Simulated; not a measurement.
How long does CCSD(T) take for C5H3BrN2?

C5H3BrN2 (SMILES C#Cc1n[nH]cc1Br) has 11 atoms, and is taken here as neutral and with spin multiplicity 1. A run at the CCSD(T)/def2-SVP level (145 basis functions) finished in 1.8 min, on 2 threads of an Intel Xeon at 2.5 GHz (Skylake/Cascade Lake). Every run below took under five minutes.

Neighbour distances include: C–Br 1.88 Å, N–N 1.33 Å, C–N 1.34 to 1.36 Å, C–C 1.21 to 1.43 Å. Single points, run with an electronic-structure code. Each run used 2 threads of an Intel Xeon at 2.5 GHz (Skylake/Cascade Lake).

Method   Basis                       Energy (hartree)  Correlation energy (hartree)  Wall time  Notes
MP2      def2-TZVPP (307 functions)  −2873.85153       −1.44818                      51 s       16 frozen orbitals
CCSD(T)  def2-SVP (145 functions)    −2873.01596       −1.26666                      1.8 min    16 frozen orbitals

No cost ratio is given, since the runs differ in settings.

Another geometry was used too. Neighbour distances include: C–Br 1.88 Å, N–N 1.33 Å, C–N 1.32 to 1.35 Å, C–C 1.20 to 1.42 Å. Single point, run with an electronic-structure code. Settings: def2-SVP (145 functions); no search from other starts. r²SCAN-D4 took 5.7 s on 2 threads of an Intel Xeon at 2.5 GHz (Skylake/Cascade Lake). Result: energy −2875.18817 hartree, HOMO–LUMO gap 4.81 eV.

The CCSD(T)/def2-SVP run was launched with:
    dft run input.yaml --threads 2 --pin off --max-ram 5220MiB --events-out events.jsonl --progress --plain --runs-dir runs

Each time is the wall time of a single run on a host shared with other jobs, which makes it rough. The program was a development build of December 2026, and later builds may differ in speed. Unless noted, its times include a search for a lower state from other starts. The results hold for the settings shown, and need not be converged.
